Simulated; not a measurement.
# Timings for CH4NNaSi: PBE, CCSD(T) and more

CH4NNaSi has 8 atoms, and is taken here as neutral and with spin multiplicity 1. A run at the CCSD(T)/def2-TZVPP level (192 basis functions) needed 27 s, on 2 threads of an Intel Xeon 6975P-C (Granite Rapids). Every run below took under a minute.

Neighbour distances include: Si–N 1.77 Å, Na–C 2.34 Å, C–N 1.30 Å, Si–H 1.48 to 1.51 Å. Single points, run with an electronic-structure code. Settings: def2-TZVPP (192 functions). Hardware for each run: 2 threads of an Intel Xeon 6975P-C (Granite Rapids).
- PBE-D4: 1.7 s; energy −546.60990 hartree
- r²SCAN-D4: 3.0 s; energy −546.87350 hartree
- B3LYP-D4: 1.6 s; energy −547.04041 hartree
- PBE0-D4: 1.7 s; energy −546.65072 hartree, HOMO–LUMO gap 1.95 eV
- ωB97M-V: 5.5 s; energy −546.90823 hartree
- CCSD(T) (8 frozen orbitals): 27 s; energy −546.09372 hartree, correlation energy −0.72672 hartree

With matching settings and hardware, r²SCAN-D4 took about 1.8 times as long as PBE-D4, ωB97M-V about 3.3 times and CCSD(T) about 16 times.

The CCSD(T) run was launched with `dft run in.yaml --threads 2 --pin off --events-out ev --progress --plain --max-ram 4352MiB`.

Times are wall-clock times, each measured once on a host shared with other jobs, which makes it rough. The program was a development build of December 2026, and later builds may differ in speed. Unless noted, its times include a search for a lower state from other starts. The results hold for the settings shown, and need not be converged.
